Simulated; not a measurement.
# How long does CCSDT(Q) take for AlPNH?

AlPNH has 4 atoms, and is taken here as neutral and with spin multiplicity 1. A run at the CCSDT(Q)/cc-pVDZ level (55 basis functions) needed 38 s, on 1 thread of an Arm Neoverse V2. Every run below took under a minute.

Neighbour distances: Al–P 2.26 Å, Al–N 1.63 Å, N–H 1.00 Å. Single points, computed with an electronic-structure code. Settings: cc-pVDZ (55 functions). Hardware for each run: 1 thread of an Arm Neoverse V2.

| Method | Energy (hartree) | Correlation energy (hartree) | Wall time | Notes |
| --- | --- | --- | --- | --- |
| PBE | −638.68456 | – | 16 s | unrestricted |
| r²SCAN | −638.95798 | – | 47 s | unrestricted |
| HF | −637.60721 | – | 6.0 s | unrestricted |
| B3LYP | −639.07413 | – | 17 s | unrestricted |
| PBE0 | −638.72664 | – | 15 s | unrestricted |
| ωB97M-V | −638.97385 | – | 33 s | unrestricted |
| B2PLYP | −638.73276 | – | 12 s | 11 frozen orbitals; unrestricted |
| MP2 | −637.88129 | −0.27408 | 7.5 s | 11 frozen orbitals; unrestricted |
| RPA@PBE | −638.10347 | −0.55200 | 21 s | 11 frozen orbitals; unrestricted |
| CCSD(T) | −637.93121 | −0.37932 | 7.5 s | 11 frozen orbitals |
| CCSDT(Q) | −637.94767 | −0.39578 | 38 s | 11 frozen orbitals |

At the same numerical settings on the same kind of machine, CCSDT(Q) took about 5.1 times as long as CCSD(T). ⟨S²⟩ of the unrestricted determinant reaches 1.23, against 0.00 for a pure spin state. CCSDT(Q) lies 16.46 millihartree below CCSD(T). The T1 diagnostic reaches 0.099, so coupled cluster is less dependable here than usual.

The CCSDT(Q) run was launched with `dft run in.yaml --threads 1 --pin off --events-out ev --progress --plain --max-ram 2393MiB`.

Each time is the wall time of a single run on a shared host, where other jobs can slow it. The times of the program are those of a development build of December 2026. Unless noted, its times include a search for a lower state from other starts. The results hold for the settings shown, and need not be converged.
